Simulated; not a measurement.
# HS2O at 6 levels of theory: results, times and hardware

HS2O has 4 atoms, and is taken here as neutral and with spin multiplicity 2. A run at the CCSD(T)/def2-TZVPP level (129 basis functions) needed 27 s, on 2 threads of an Arm Neoverse V2.

Neighbour distances: S–O 1.61 to 1.68 Å, S–H 1.35 Å. Single points, computed with an electronic-structure code. Settings: def2-TZVPP (129 functions); unrestricted. Each one ran with 2 threads of an Arm Neoverse V2.

| Method | Energy (hartree) | Correlation energy (hartree) | Wall time | Notes |
| --- | --- | --- | --- | --- |
| PBE-D4 | −871.77222 | – | 2.1 s |  |
| r²SCAN-D4 | −872.08779 | – | 5.5 s |  |
| B3LYP-D4 | −872.21957 | – | 2.6 s |  |
| PBE0-D4 | −871.82236 | – | 2.7 s |  |
| ωB97M-V | −872.11484 | – | 16 s |  |
| CCSD(T) | −871.10123 | −0.62065 | 27 s | 11 frozen orbitals |

No ratio to PBE-D4 is drawn for the higher levels, because of different settings or searches for a lower state.

The CCSD(T) run was launched with `dft run in.yaml --threads 2 --pin off --events-out ev --progress --plain --max-ram 4352MiB`.

Each time is the wall time of a single run on a host shared with other jobs, which makes it rough. The program was a development build of December 2026, and later builds may differ in speed. Unless noted, its times include a search for a lower state from other starts. The results hold for the settings shown, and need not be converged.
